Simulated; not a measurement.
# What PBE and HSE06 cost for TiAl32O48Cl4

The system is a slab of composition TiAl32O48Cl4. A run at the HSE06-D3(BJ) level (85 atoms, 1×1×1 k mesh) took 19 s, on one NVIDIA H100 GPU and 4 threads of an AMD EPYC 7R13 (Zen 3). Every run below took under a minute.

Cell: 85 atoms, edges of 9.518, 9.518 and 23.672 Å, angles of 90°, 90° and 120°. Single points, computed with an electronic-structure code. Settings: a 1×1×1 k mesh; no spin polarisation. Each one ran with one NVIDIA H100 GPU and 4 threads of an AMD EPYC 7R13 (Zen 3).

| Method | Basis | Gap (eV) | Largest force (eV/Å) | Wall time | Notes |
| --- | --- | --- | --- | --- | --- |
| PBE | PAW, 420 eV | 0.53 | 6.435 | 7.6 s | also forces |
| PBEsol | PAW, 420 eV | 0.56 | 6.684 | 14 s | also forces |
| r²SCAN | PAW, 500 eV | 0.86 | 7.233 | 8.2 s | also forces |
| HSE06-D3(BJ) | PAW, 420 eV | 1.69 | – | 19 s |  |

No ratio to PBE is drawn for r²SCAN or HSE06-D3(BJ), since the runs differ in settings. The gap is 1.16 eV wider with HSE06-D3(BJ) than with PBE. The forces show that the atoms are well away from equilibrium.

Times are wall-clock times, each measured once on a shared host, where other jobs can slow it. Other jobs may have used the GPU too. The times of the program are those of a development build of December 2026. Gaps lie between the cell's highest filled and lowest empty level on the k mesh. The 1×1×1 mesh is coarse, and a denser one would cost more. Results belong to these settings; their convergence is not shown here.
